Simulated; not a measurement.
# Timings for Ga2H2F4: MP2 and CCSD(T)

Ga2H2F4 has 8 atoms, and is taken here as neutral and with spin multiplicity 1. A run at the CCSD(T)/def2-SVP level (130 basis functions) needed 51 s, on 2 threads of an Arm Neoverse V2.

Neighbour distances: Ga–Ga 2.97 Å, Ga–F 1.73 to 1.98 Å, Ga–H 1.55 Å. Single points, run with an electronic-structure code. Each run used 2 threads of an Arm Neoverse V2.

| Method | Basis | Energy (hartree) | Correlation energy (hartree) | Wall time | Notes |
| --- | --- | --- | --- | --- | --- |
| MP2 | def2-TZVPP (248 functions) | −4247.28491 | −1.46040 | 11 s | 22 frozen orbitals |
| CCSD(T) | def2-SVP (130 functions) | −4246.01571 | −1.19244 | 51 s | 22 frozen orbitals |

No cost ratio is given, since the runs differ in settings.

The CCSD(T)/def2-SVP run was launched with `dft run input.yaml --threads 2 --pin off --max-ram 6090MiB --events-out events.jsonl --progress --plain --runs-dir runs`.

Times are wall-clock times, each measured once on a shared host, where other jobs can slow it. The program was a development build of December 2026, and later builds may differ in speed. Unless noted, its times include a search for a lower state from other starts. The results hold for the settings shown, and need not be converged.
